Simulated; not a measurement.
What PBE and RPA@PBE cost for Zr4

Zr4 has 4 atoms, and is taken here with a charge of −1 and with spin multiplicity 2. A run at the RPA@PBE/def2-TZVPD level (160 basis functions) took 37 s, on 4 threads of an Arm Neoverse N1, building on an earlier run. Every run below took under five minutes.

Neighbour distances: Zr–Zr 2.62 to 2.67 Å. Single points, run with an electronic-structure code. Settings: def2-TZVPD (160 functions); unrestricted; no search from other starts; core potential; started from an earlier run. Hardware for each run: 4 threads of an Arm Neoverse N1.

Method        Energy (hartree)  Correlation energy (hartree)  Wall time  Notes
LDA           −187.63667        –                             22 s
PBE-D4        −188.09692        –                             43 s       also forces
r²SCAN-D4     −188.07730        –                             99 s
HF            −185.79794        –                             24 s
CAM-B3LYP-D4  −187.72491        –                             58 s
LC-ωPBE       −187.88698        –                             52 s
PBE0-D4       −187.93179        –                             40 s
MP2           −186.93932        −1.14137                      24 s       no frozen orbitals
RPA@PBE       −187.55449        −1.97816                      37 s       no frozen orbitals

No ratio to PBE-D4 is drawn for the higher levels, since the runs differ in settings. The highest filled level lies above zero in at least one run, where the extra charge is then held only by the finite basis. ⟨S²⟩ of the unrestricted determinant reaches 6.14, against 0.75 for a pure spin state.

The RPA@PBE run was launched with:
    dft run in.yaml --threads 4 --pin off --events-out ev --progress --plain --max-ram 3916MiB

Each time is the wall time of a single run on a shared host, where other jobs can slow it. The times of the program are those of a development build of December 2026. Results belong to these settings; their convergence is not shown here.
